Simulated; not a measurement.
# C3H7GeNSi at 3 levels of theory: results, times and hardware

C3H7GeNSi (SMILES C=C[SiH]([GeH3])C#N) has 13 atoms, and is taken here as neutral and with spin multiplicity 1. A run at the CCSD(T)/def2-SVP level (141 basis functions) finished in 84 s, on 2 threads of an AMD EPYC (Zen 3). Every run below took under five minutes.

Neighbour distances include: Ge–Si 2.38 Å, Si–C 1.86 Å, C–N 1.16 Å, C–C 1.34 Å. Single points, computed with an electronic-structure code. Hardware for each run: 2 threads of an AMD EPYC (Zen 3).

| Method | Basis | Energy (hartree) | Correlation energy (hartree) | Wall time | Notes |
| --- | --- | --- | --- | --- | --- |
| MP2 | def2-TZVPP (312 functions) | −2537.52690 | −1.03791 | 36 s | 18 frozen orbitals |
| CCSD(T) | def2-SVP (141 functions) | −2536.88013 | −0.95530 | 84 s | 18 frozen orbitals |

No ratio is drawn from the two times, since the runs differ in settings.

Another geometry was used too. Neighbour distances include: Ge–Si 2.34 Å, Si–C 1.87 to 1.88 Å, C–N 1.15 Å, C–C 1.32 Å. Single point, run with an electronic-structure code. Settings: def2-SVP (141 functions); no search from other starts. r²SCAN-D4 took 5.7 s on 2 threads of an AMD EPYC (Zen 3). Result: energy −2539.12211 hartree, HOMO–LUMO gap 5.89 eV.

The CCSD(T)/def2-SVP run was launched with `dft run input.yaml --threads 2 --pin off --max-ram 5220MiB --events-out events.jsonl --progress --plain --runs-dir runs`.

Each time is the wall time of a single run on a host shared with other jobs, which makes it rough. The program was a development build of December 2026, and later builds may differ in speed. Unless noted, its times include a search for a lower state from other starts. Results belong to these settings; their convergence is not shown here.
